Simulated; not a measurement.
# How long does CCSDT(Q) take for AlAsH4?

AlAsH4 has 6 atoms, and is taken here as neutral and with spin multiplicity 1. A run at the CCSDT(Q)/cc-pVTZ level (133 basis functions) finished in 21 s, on one NVIDIA H100 GPU and 2 threads of an AMD EPYC 7R13 (Zen 3). Every run below took under a minute.

Neighbour distances: Al–As 2.43 Å, As–H 1.52 Å, Al–H 1.59 Å. Single points, computed with an electronic-structure code.

| Method | Basis | Energy (hartree) | Correlation energy (hartree) | HOMO–LUMO gap (eV) | Dipole (D) | Wall time | Hardware | Notes |
| --- | --- | --- | --- | --- | --- | --- | --- | --- |
| PBE | cc-pVTZ (133 functions) | −2480.26139 | – | 3.69 | – | 9.5 s | 1 × NVIDIA H100 + 2 threads, AMD EPYC 7R13 (Zen 3) |  |
| revPBE | cc-pVTZ (133 functions) | −2480.51605 | – | – | – | 6.5 s | 1 × NVIDIA H100 + 2 threads, AMD EPYC 7R13 (Zen 3) |  |
| r²SCAN | cc-pVDZ (65 functions) | −2480.62096 | – | – | – | 1.9 s | 1 thread, AMD EPYC 7R13 (Zen 3) |  |
| HF | cc-pVTZ (133 functions) | −2478.49251 | – | – | – | 2.6 s | 1 thread, AMD EPYC 7R13 (Zen 3) | unrestricted |
| B3LYP | cc-pVTZ (133 functions) | −2480.81935 | – | – | – | 8.5 s | 1 × NVIDIA H100 + 2 threads, AMD EPYC 7R13 (Zen 3) |  |
| PBE0 | cc-pVTZ (133 functions) | −2480.35632 | – | 5.45 | 0.45 | 9.0 s | 1 × NVIDIA H100 + 2 threads, AMD EPYC 7R13 (Zen 3) | also forces |
| ωB97M-V | cc-pVTZ (133 functions) | −2480.58977 | – | 9.06 | 0.46 | 13 s | 1 × NVIDIA H100 + 2 threads, AMD EPYC 7R13 (Zen 3) | also forces |
| B2PLYP | cc-pVTZ (133 functions) | −2480.21137 | – | – | – | 7.0 s | 1 × NVIDIA H100 + 2 threads, AMD EPYC 7R13 (Zen 3) | 19 frozen orbitals |
| RPA@PBE | cc-pVTZ (133 functions) | −2478.92338 | −0.46425 | – | – | 6.0 s | 1 × NVIDIA H100 + 2 threads, AMD EPYC 7R13 (Zen 3) | 19 frozen orbitals |
| CCSD(T) | cc-pVTZ (133 functions) | −2478.76974 | −0.27721 | – | – | 37 s | 1 thread, AMD EPYC 7R13 (Zen 3) | 19 frozen orbitals; also forces |
| BCCD(T) | cc-pVTZ (133 functions) | −2478.76979 | −0.27725 | – | – | 10 s | 1 × NVIDIA H100 + 2 threads, AMD EPYC 7R13 (Zen 3) | 19 frozen orbitals |
| CCSDT(Q) | cc-pVTZ (133 functions) | −2478.77130 | −0.27877 | – | – | 21 s | 1 × NVIDIA H100 + 2 threads, AMD EPYC 7R13 (Zen 3) | 19 frozen orbitals |
| CCSDTQ | cc-pVDZ (65 functions) | −2478.63634 | −0.22925 | – | – | 26 s | 1 × NVIDIA H100 + 2 threads, AMD EPYC 7R13 (Zen 3) | 19 frozen orbitals |

No ratio to PBE/cc-pVTZ is drawn for the higher levels, because of different hardware or settings or a GPU on a shared host. CCSDT(Q)/cc-pVTZ lies 1.56 millihartree below CCSD(T)/cc-pVTZ. A busy host probably lengthened the runs of PBE/cc-pVTZ, B3LYP/cc-pVTZ and BCCD(T)/cc-pVTZ.

Neighbour distances: Al–As 2.43 Å, As–H 1.52 Å, Al–H 1.59 Å. The geometry need not be a minimum. Single points, computed with an electronic-structure code. Each one ran with 4 threads of an Intel Xeon at 2.5 GHz.

| Method | Basis | Energy (hartree) | Correlation energy (hartree) | Wall time | Notes |
| --- | --- | --- | --- | --- | --- |
| PBE-D4 | def2-TZVPP (146 functions) | −2480.22411 | – | 1.4 s |  |
| MP2 | def2-QZVPP (279 functions) | −2479.14995 | −0.64998 | 12 s | 14 frozen orbitals |

No ratio is drawn from the two times, since the runs differ in settings.

The CCSDT(Q)/cc-pVTZ run was launched with `dft run in.yaml --threads 2 --pin off --events-out ev --progress --plain --max-ram 24576MiB --backend cuda --devices 0, --max-vram 18GiB`.

Times are wall-clock times, each measured once on a shared host, where other jobs can slow it. Other jobs may have used the GPU too. The times of the program are those of a development build of December 2026. Unless noted, its times include a search for a lower state from other starts. The results hold for the settings shown, and need not be converged.
